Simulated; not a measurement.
C5H6OS: results and run times by method

C5H6OS (SMILES Cc1cscc1O) has 13 atoms, and is taken here as neutral and with spin multiplicity 1. A run at the CCSD(T)/def2-SVP level (132 basis functions) finished in 27 s, on 2 threads of an Arm Neoverse V2. Every run below took under a minute.

Neighbour distances include: C–S 1.73 Å, C–O 1.36 Å, C–C 1.37 to 1.50 Å, O–H 0.97 Å. Single points, computed with an electronic-structure code. Each run used 2 threads of an Arm Neoverse V2.

Method   Basis                       Energy (hartree)  Correlation energy (hartree)  HOMO–LUMO gap (eV)  Dipole (D)  Wall time  Notes
PBE0     def2-SVPD (198 functions)   −666.79889        –                             5.98                2.33        7.5 s      also forces
MP2      def2-TZVPP (312 functions)  −666.54067        −1.22249                      –                   –           11 s       11 frozen orbitals
CCSD(T)  def2-SVP (132 functions)    −665.94267        −1.07090                      –                   –           27 s       11 frozen orbitals

No ratio to PBE0/def2-SVPD is drawn for MP2/def2-TZVPP or CCSD(T)/def2-SVP, since the runs differ in settings.

Another geometry was used too. Neighbour distances include: C–S 1.72 Å, C–O 1.36 Å, C–C 1.36 to 1.50 Å, O–H 0.96 Å. Single point, computed with an electronic-structure code. Settings: def2-SVP (132 functions); no search from other starts. r²SCAN-D4 took 2.5 s on 2 threads of an Arm Neoverse V2. Result: energy −667.04509 hartree, HOMO–LUMO gap 4.49 eV.

The CCSD(T)/def2-SVP run was launched with:
    dft run input.yaml --threads 2 --pin off --max-ram 5220MiB --events-out events.jsonl --progress --plain --runs-dir runs

Each time is the wall time of a single run on a host shared with other jobs, which makes it rough. The program was a development build of December 2026, and later builds may differ in speed. Unless noted, its times include a search for a lower state from other starts. Results belong to these settings; their convergence is not shown here.
